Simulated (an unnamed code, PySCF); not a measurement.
# What r²SCAN and CCSD(T) cost for C4H6OSSi

C4H6OSSi (SMILES C[SiH]1C=CC(=S)O1) has 13 atoms, and is taken here as neutral and with spin multiplicity 1. A run at the CCSD(T)/def2-SVP level (136 basis functions) needed 20 s in the unnamed code, on 4 threads of an Arm Neoverse V1.

Neighbour distances include: C–S 1.63 Å, Si–O 1.72 Å, Si–C 1.86 Å, C–O 1.34 Å. Single points, computed with the unnamed code. Each one ran with 4 threads of an Arm Neoverse V1.

| Method | Basis | Energy (hartree) | Correlation energy (hartree) | Wall time | Notes |
| --- | --- | --- | --- | --- | --- |
| MP2 | def2-TZVPP (323 functions) | −917.59446 | −1.15576 | 9.0 s | 15 frozen orbitals |
| CCSD(T) | def2-SVP (136 functions) | −916.94681 | −1.02032 | 20 s | 15 frozen orbitals |

No cost ratio is given, since the runs differ in settings.

Another geometry was used too. Neighbour distances include: Si–O 1.67 Å, C–S 1.63 Å, Si–C 1.89 Å, C–O 1.33 Å. NMR calculation with field gradients and a triplet excitation, computed with PySCF 2.14.0 (with in-house routines). Settings: pcSseg-1 (163 functions); density fitting; PBE0. Result: mean C shielding 55.0 ppm, mean H shielding 28.11 ppm, HOMO–LUMO gap 4.01 eV.

Another geometry was used too. Neighbour distances include: C–S 1.63 Å, Si–O 1.67 Å, Si–C 1.89 Å, C–O 1.33 Å. Single point, run with the unnamed code. Settings: def2-SVP (136 functions); no search from other starts. r²SCAN-D4 took 2.0 s on 4 threads of an Arm Neoverse V1. Result: energy −918.40247 hartree.

The CCSD(T)/def2-SVP run was launched with `dft run input.yaml --threads 4 --pin off --max-ram 7830MiB --events-out events.jsonl --progress --plain --runs-dir runs`.

Times are wall-clock times, each measured once on a shared host, where other jobs can slow it. The unnamed code was a development build of December 2026, and later builds may differ in speed. Unless noted, its times include a search for a lower state from other starts. The results hold for the settings shown, and need not be converged.
